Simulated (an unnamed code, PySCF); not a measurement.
# How long does PBE0 take for C6H3FO?

C6H3FO (SMILES C#CC1=C(F)CC1=O) has 11 atoms, and is taken here as neutral and with spin multiplicity 1. An NMR calculation at the PBE0/pcSseg-1 level (151 basis functions) took 14 s in PySCF, on 1 thread of an Arm Neoverse V2.

Neighbour distances: C–F 1.32 Å, C–O 1.19 Å, C–C 1.20 to 1.55 Å, C–H 1.05 to 1.09 Å. Single points, computed with the unnamed code. Each run used 2 threads of an Intel Xeon at 2.7 GHz.

| Method | Basis | Energy (hartree) | Notes |
| --- | --- | --- | --- |
| r²SCAN-D4 | def2-SVP (127 functions) | −404.86220 | no search from other starts |
| HF | STO-3G (43 functions) | −397.89117 |  |

Neighbour distances: C–F 1.32 Å, C–O 1.19 Å, C–C 1.20 to 1.55 Å, C–H 1.05 to 1.09 Å. NMR calculation with field gradients, run with PySCF 2.14.0 (with in-house routines). Settings: pcSseg-1 (151 functions); density fitting. PBE0 took 14 s on 1 thread of an Arm Neoverse V2. Result: mean C shielding 68.6 ppm, mean H shielding 28.54 ppm, HOMO–LUMO gap 5.84 eV.

The r²SCAN-D4/def2-SVP run was launched with `dft run input.yaml --threads 2 --pin off --max-ram 4350MiB --events-out events.jsonl --progress --plain --runs-dir runs`.

Times are wall-clock times, each measured once on a shared host, where other jobs can slow it. The unnamed code was a development build of December 2026. The results hold for the settings shown, and need not be converged.
